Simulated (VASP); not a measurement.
# The cost of calculations on PuNi5

The system is a crystal of composition PuNi5. A run at the r²SCAN level (6 atoms, 6×6×6 k mesh) needed 58 min in VASP, with 1 MPI rank on an Intel Xeon 6975P-C (Granite Rapids).

Cell: 6 atoms, space group P6/mmm, edges of 4.808, 4.808 and 3.878 Å, angles of 90°, 90° and 120°, 12.94 Å³ per atom. Single point with forces, stress, populations and fields on a grid, computed with VASP 6.6.1. Settings: plane waves to 600 eV with PAW (Ni, Pu); a 6×6×8 k mesh; spin-polarised. PBEsol-D3(BJ)+U (U = 4 eV on Pu) took 42 min with 1 MPI rank on an Intel Xeon Platinum 8375C (Ice Lake). Result: no gap, pressure −2.6 GPa, net moment 1.48 μB.

Another cell: 6 atoms, space group P6/mmm, edges of 4.916, 4.916 and 4.004 Å, angles of 90°, 90° and 60°, 13.97 Å³ per atom. Single point with forces and stress, run with VASP 6.6.1. Settings: plane waves to 800 eV with PAW (Ni, Pu); a 6×6×6 k mesh; no spin polarisation. r²SCAN took 58 min with 1 MPI rank on an Intel Xeon 6975P-C (Granite Rapids). Result: no gap, pressure −15.3 GPa.

The time of r²SCAN includes a first step with PBE, which took 37 min.

Each step of the r²SCAN run was launched with `mpirun -np 1 vasp_std > vasp.out`.

Each time is the wall time of a single run on a host shared with other jobs, which makes it rough. Some runs may not have reached the lowest state. The results hold for the settings shown, and need not be converged.
